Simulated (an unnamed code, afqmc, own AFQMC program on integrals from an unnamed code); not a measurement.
# SiH4O: results and run times by method

SiH4O has 6 atoms, and is taken here as neutral and with spin multiplicity 1.

Neighbour distances: Si–H 1.53 to 1.54 Å, O–H 0.96 to 1.21 Å. The geometry need not be a minimum. Single points, computed with the unnamed code.

| Method | Basis | Energy (hartree) | Correlation energy (hartree) | Dipole (D) | Wall time | Hardware | Notes |
| --- | --- | --- | --- | --- | --- | --- | --- |
| PBE | cc-pVDZ (52 functions) | −366.74661 | – | – | 7.5 s | 1 thread, Intel Xeon Platinum 8375C (Ice Lake) | unrestricted |
| revPBE | cc-pVDZ (52 functions) | −366.90280 | – | – | 8.0 s | 1 thread, Intel Xeon Platinum 8375C (Ice Lake) | unrestricted |
| r²SCAN | cc-pVDZ (52 functions) | −366.91235 | – | 1.88 | 4.3 s | 1 thread, Intel Xeon Platinum 8375C (Ice Lake) | unrestricted; also forces |
| HF | cc-pVDZ (52 functions) | −365.97971 | – | – | 1.1 s | 1 thread, Intel Xeon Platinum 8375C (Ice Lake) | unrestricted |
| B3LYP | cc-pVDZ (52 functions) | −367.00287 | – | – | 2.9 s | 1 thread, Intel Xeon Platinum 8375C (Ice Lake) | unrestricted |
| CAM-B3LYP | cc-pVDZ (52 functions) | −366.94784 | – | – | 3.9 s | 1 thread, Intel Xeon Platinum 8375C (Ice Lake) | unrestricted |
| PBE0 | cc-pVDZ (52 functions) | −366.77015 | – | 1.96 | 2.9 s | 1 thread, Intel Xeon Platinum 8375C (Ice Lake) | unrestricted; also forces |
| B2PLYP | cc-pVDZ (52 functions) | −366.77298 | – | – | 5.5 s | 1 thread, Intel Xeon Platinum 8375C (Ice Lake) | 6 frozen orbitals; unrestricted |
| RPA@PBE | cc-pVDZ (52 functions) | −366.47886 | −0.54768 | – | 12 s | 1 thread, Intel Xeon Platinum 8375C (Ice Lake) | 6 frozen orbitals; unrestricted |
| SC-NEVPT2(2,2) | cc-pVDZ (52 functions) | −366.28434 | – | – | 0.81 s | 1 thread, Intel Xeon Platinum 8375C (Ice Lake) | frozen core |
| CCSD(T) | cc-pVDZ (52 functions) | −366.31935 | −0.36412 | – | 2.3 s | 1 thread, Intel Xeon Platinum 8375C (Ice Lake) | 6 frozen orbitals; also forces |
| CCSD(T) | def2-QZVPP (247 functions) | −366.48545 | −0.47441 | – | 8.5 s | 1 × NVIDIA H100 + 1 thread, AMD EPYC 7R13 (Zen 3) | 6 frozen orbitals |
| CCSDT(Q) | cc-pVDZ (52 functions) | −366.32219 | −0.34247 | – | 1.7 min | 1 thread, Intel Xeon Platinum 8375C (Ice Lake) | 6 frozen orbitals; unrestricted |

No ratio to PBE/cc-pVDZ is drawn for the higher levels, because of different hardware or settings or searches for a lower state. ⟨S²⟩ of the unrestricted determinant reaches 0.80, against 0.00 for a pure spin state. The T1 diagnostic reaches 0.100, so coupled cluster is less dependable here than usual.

The geometry is the same as above. Single point, run with afqmc (an in-house AFQMC program). Settings: cc-pVTZ (120 functions); unrestricted; 14 correlated electrons; integrals made beforehand. AFQMC/HF (phaseless, with the HF trial state; statistical error 1.09 millihartree) result: energy −366.44372 hartree.

Another geometry was used too. Neighbour distances: Si–H 1.49 to 1.53 Å, O–H 0.96 Å. No bond of normal length joins HO and SiH3, which come within 1.26 Å. The geometry need not be a minimum. Single points, computed with the unnamed code. Settings: cc-pVDZ (52 functions). Hardware for each run: 1 thread of an Intel Xeon Platinum 8375C (Ice Lake).

| Method | Energy (hartree) | Correlation energy (hartree) | Wall time | Notes |
| --- | --- | --- | --- | --- |
| PBE | −366.73792 | – | 6.5 s | unrestricted |
| MP2 | −366.26466 | −0.32467 | 0.60 s | 6 frozen orbitals; also forces |

No cost ratio is given, since the runs differ in settings. ⟨S²⟩ of the unrestricted determinant reaches 0.18, against 0.00 for a pure spin state.

The AFQMC/HF/cc-pVTZ run was launched with `afqmc ham --method phaseless --trial hf --walkers 1400 --populations 20 --least-time 40 --time-step 0.005 --steps-per-block 20 --equilibration-blocks 112 --max-blocks 4000 --target-error 0.0011 --factor-cut 1e-05 --start spin_pure --seed 6015 --taylor-order 6`.

Each time is the wall time of a single run on a shared host, where other jobs can slow it. Other jobs may have used the GPU too. The times of the unnamed code are those of a development build of December 2026. Unless noted, its times include a search for a lower state from other starts. The results hold for the settings shown, and need not be converged.
